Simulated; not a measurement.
# What PBE and HSE06 cost for Hf8O15F

The system is a supercell of composition Hf8O15F with a charge of −1 per cell. A run at the HSE06 level (24 atoms, 1×1×1 shifted k mesh) needed 24 s, on 8 threads of an Intel Xeon Platinum 8259CL (Cascade Lake), building on an earlier run. Every run below took under a minute.

Cell: 24 atoms, edges of 7.192, 7.352 and 7.330 Å, angles of 58.7°, 60.8° and 60.5°, 11.41 Å³ per atom. Single points with forces, run with an electronic-structure code. Settings: a 1×1×1 shifted k mesh; no spin polarisation. Each run used 8 threads of an Intel Xeon Platinum 8259CL (Cascade Lake).

| Method | Basis | Gap (eV) | Largest force (eV/Å) | Wall time | Notes |
| --- | --- | --- | --- | --- | --- |
| PBE | PAW (an earlier set), 550 eV | 0.91 | 0.019 | 5.0 s |  |
| r²SCAN | PAW (an earlier set), 500 eV | 1.09 | 0.159 | 6.3 s |  |
| HSE06 | PAW (an earlier set), 420 eV | 1.75 | 0.236 | 24 s | started from an earlier run; also populations and analysis of states |

No ratio to PBE is drawn for r²SCAN or HSE06, since the runs differ in settings. At one k point in this cell, the results of HSE06 may be off.

The HSE06 run was launched with `dft run input.yaml --threads 8 --pin off --max-ram 18841MiB --backend cpu --events-out ev --progress --plain --runs-dir out`.

Times are wall-clock times, each measured once on a host shared with other jobs, which makes it rough. The times of the program are those of a development build of December 2026. Gaps lie between the cell's highest filled and lowest empty level on the k mesh. The 1×1×1 mesh is coarse, and a denser one would cost more. Results belong to these settings; their convergence is not shown here.
